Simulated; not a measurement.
# How long does CCSD(T) take for CH4BrClMg?

CH4BrClMg has 8 atoms, and is taken here as neutral and with spin multiplicity 1. A run at the CCSD(T)/def2-TZVPP level (209 basis functions) needed 92 s, on 4 threads of a virtual AMD Turin.

Neighbour distances include: Mg–Br 2.85 Å, Mg–Cl 2.21 Å, Mg–C 2.08 Å, Br–H 1.43 Å. Single points, computed with an electronic-structure code. Each one ran with 4 threads of a virtual AMD Turin.

| Method | Basis | Energy (hartree) | Correlation energy (hartree) | HOMO–LUMO gap (eV) | Wall time | Notes |
| --- | --- | --- | --- | --- | --- | --- |
| LDA | def2-TZVPP (209 functions) | −3268.65827 | – | – | 1.1 s |  |
| PBE-D4 | def2-TZVPP (209 functions) | −3274.29783 | – | – | 1.9 s |  |
| B97M-V | def2-TZVPP (209 functions) | −3274.43347 | – | – | 5.5 s |  |
| r²SCAN-D4 | def2-TZVPP (209 functions) | −3274.96022 | – | – | 2.7 s |  |
| HF | STO-3G (45 functions) | −3236.21296 | – | – | 0.30 s |  |
| B3LYP-D4 | def2-TZVPP (209 functions) | −3275.13648 | – | – | 2.4 s |  |
| PBE0-D4 | def2-TZVPP (209 functions) | −3274.45263 | – | 6.11 | 2.2 s |  |
| ωB97M-V | def2-TZVPP (209 functions) | −3274.84821 | – | – | 7.0 s |  |
| B2PLYP | def2-TZVPP (209 functions) | −3274.43750 | – | – | 4.2 s | 16 frozen orbitals |
| MP2 | def2-QZVPP (399 functions) | −3273.16166 | −1.25727 | – | 16 s | 16 frozen orbitals |
| RPA@PBE | def2-TZVPP (209 functions) | −3273.16505 | −1.37604 | – | 3.4 s | 16 frozen orbitals |
| CCSD(T) | def2-TZVPP (209 functions) | −3272.77037 | −0.93941 | – | 92 s | 16 frozen orbitals |

With matching settings and hardware, B2PLYP/def2-TZVPP took about 2.2 times as long as PBE-D4/def2-TZVPP, RPA@PBE/def2-TZVPP about 1.8 times and CCSD(T)/def2-TZVPP about 49 times. No ratio to PBE-D4/def2-TZVPP is drawn for MP2/def2-QZVPP, since the runs differ in settings.

The CCSD(T)/def2-TZVPP run was launched with `dft run in.yaml --threads 4 --pin off --events-out ev --progress --plain --max-ram 9574MiB`.

Each time is the wall time of a single run on a shared host, where other jobs can slow it. The program was a development build of December 2026, and later builds may differ in speed. Unless noted, its times include a search for a lower state from other starts. The results hold for the settings shown, and need not be converged.
